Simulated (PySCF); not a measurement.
# What PBE0 and B3LYP cost for CBF5

CBF5 has 7 atoms, and is taken here with a charge of +1 and with spin multiplicity 2. A run at the B3LYP-D3(BJ)/ma-def2-TZVP level (245 basis functions) needed 34 s in PySCF, on 1 thread of an Arm Neoverse N1.

Neighbour distances: C–F 1.33 to 1.34 Å, B–F 1.31 Å, B–C 1.62 Å. Single points, run with PySCF 2.14.0 (with in-house routines). Settings: ma-def2-TZVP (245 functions); unrestricted; density fitting. Each one ran with 1 thread of an Arm Neoverse N1.
- B3LYP-D3(BJ): 34 s; energy −562.06714 hartree
- PBE0-D3(BJ): 31 s; energy −561.51315 hartree

Times are wall-clock times, each measured once on a host shared with other jobs, which makes it rough. Results belong to these settings; their convergence is not shown here.
